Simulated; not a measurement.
# LaScN2: results and run times by method

The system is a crystal of composition LaScN2. A run at the HSE06 level (8 atoms, 4×4×4 k mesh) took 3.6 min, on 4 threads of an Arm Neoverse V2. Every run below took under five minutes.

Cell: 8 atoms, space group C2/m, edges of 6.571, 6.571 and 6.968 Å, angles of 121.9°, 121.9° and 34.5°, 17.74 Å³ per atom. Single points with forces, stress and bands on a path, computed with an electronic-structure code. Settings: no spin polarisation. Each run used 4 threads of an Arm Neoverse V2.
- PBE (plane waves to 420 eV with PAW; 8×8×4 mesh): 9.0 s; gap 1.32 eV, pressure 0.8 GPa, largest force 0.076 eV/Å
- r²SCAN (plane waves to 500 eV with PAW; 8×8×4 mesh): 21 s; gap 1.60 eV, pressure 0.0 GPa, largest force 0.001 eV/Å
- HSE06 (plane waves to 420 eV with PAW; 4×4×4 mesh): 3.6 min; gap 2.42 eV, pressure −1.0 GPa, largest force 0.174 eV/Å
- PBE0 (plane waves to 420 eV with PAW; 4×4×4 mesh; also fields on a grid): 3.5 min; gap 3.12 eV, pressure −0.9 GPa, largest force 0.177 eV/Å

No ratio to PBE is drawn for r²SCAN, HSE06 or PBE0, since the runs differ in settings.

Starting cell: 8 atoms, space group C2/m, edges of 6.589, 6.589 and 6.955 Å, angles of 121.2°, 121.2° and 34.5°, 17.96 Å³ per atom. Relaxation of cell and atoms, computed with an electronic-structure code. Further output: fields on a grid. Settings: plane waves to 500 eV with PAW; a 6×6×4 k mesh; no spin polarisation. r²SCAN took 71 s on 4 threads of an Arm Neoverse V2. Result: relaxed volume 17.74 Å³/atom, gap 1.56 eV.

The HSE06 run was launched with `dft run input.yaml --threads 4 --pin off --max-ram 6451MiB --backend cpu --events-out ev --progress --plain --runs-dir out`.

Each time is the wall time of a single run on a host shared with other jobs, which makes it rough. The times of the program are those of a development build of December 2026. Gaps are read on the k mesh, which can miss the band edges. The results hold for the settings shown, and need not be converged.
